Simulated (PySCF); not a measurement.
# How long does G₀W₀@PBE0 take for C2HBrCl2?

The system is C2HBrCl2 in a periodic box. A run at the G₀W₀@PBE0 level (6 atoms, 1×1×1 k mesh) needed 4.3 min in PySCF, on 2 threads of an Intel Xeon at 2.5 GHz (Skylake/Cascade Lake), building on an earlier run.

Cell: 6 atoms, edges of 12.000, 13.000 and 12.000 Å, angles of 90°. Single points, computed with PySCF 2.14.0. Settings: Gaussian basis pob-tzvp-rev2 (all-electron); a 1×1×1 k mesh; no spin polarisation; integrals read from an earlier run. Hardware for each run: 2 threads of an Intel Xeon at 2.5 GHz (Skylake/Cascade Lake).
- RPA@PBE (21 frozen bands; time includes a second solve with a finite-size correction): 3.6 min; correlation energy −4.922 eV/atom
- G₀W₀@PBE0 (21 frozen bands): 4.3 min; gap 10.28 eV

No cost ratio is given, because of a start from an earlier run. The 10.28 eV of G₀W₀@PBE0 is a quasiparticle gap; its starting point has 6.48 eV.

The G₀W₀@PBE0 run was launched with `OMP_NUM_THREADS=2 python -u run.py > log`.

Times are wall-clock times, each measured once on a shared host, where other jobs can slow it. Gaps lie between the cell's highest filled and lowest empty level on the k mesh. Results belong to these settings; their convergence is not shown here.
